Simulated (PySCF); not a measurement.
# The cost of calculations on CF3I

CF3I has 5 atoms, and is taken here as neutral and with spin multiplicity 1. A run at the CCSD(T)/def2-TZVPP level (174 basis functions) took 6.7 min in PySCF, on 2 threads of an Intel Xeon 6975P-C (Granite Rapids).

Neighbour distances: C–I 2.15 Å, C–F 1.32 Å. Single points, computed with PySCF 2.14.0. Settings: density fitting; core potential. Each run used 2 threads of an Intel Xeon 6975P-C (Granite Rapids).

| Method | Basis | Energy (hartree) | Correlation energy (hartree) | HOMO–LUMO gap (eV) | Dipole (D) | Wall time | Notes |
| --- | --- | --- | --- | --- | --- | --- | --- |
| PBE-D4 | def2-TZVPP (174 functions) | −635.16251 | – | 4.33 | 0.53 | 7.5 s |  |
| SVWN5 | def2-TZVPP (174 functions) | −632.87392 | – | 4.28 | 0.61 | 5.4 s |  |
| r²SCAN-D4 | def2-TZVPP (174 functions) | −635.46828 | – | 4.79 | 0.54 | 11 s |  |
| B3LYP-D4 | def2-TZVPP (174 functions) | −635.58763 | – | 5.91 | 0.80 | 6.0 s |  |
| PBE0-D4 | def2-TZVPP (174 functions) | −635.18106 | – | 6.45 | 0.72 | 5.4 s |  |
| ωB97M-V | def2-TZVPP (174 functions) | −635.39563 | – | 10.71 | 0.83 | 28 s |  |
| B2PLYP | def2-TZVPP (174 functions) | −635.13365 | – | – | – | 6.3 s | 8 frozen orbitals |
| MP2 | def2-QZVPP (310 functions) | −634.64977 | −1.65120 | – | – | 5.4 s | 8 frozen orbitals |
| CCSD(T) | def2-TZVPP (174 functions) | −634.39210 | −1.40929 | – | – | 6.7 min | 8 frozen orbitals |

On like hardware and at like settings, ωB97M-V/def2-TZVPP took about 3.8 times as long as PBE-D4/def2-TZVPP, B2PLYP/def2-TZVPP about 0.84 times and CCSD(T)/def2-TZVPP about 54 times. A ratio under one can come from fewer iterations or a quieter host. No ratio to PBE-D4/def2-TZVPP is drawn for MP2/def2-QZVPP, since the runs differ in settings.

The CCSD(T)/def2-TZVPP run was launched with `python input.py`.

Each time is the wall time of a single run on a host shared with other jobs, which makes it rough. Results belong to these settings; their convergence is not shown here.
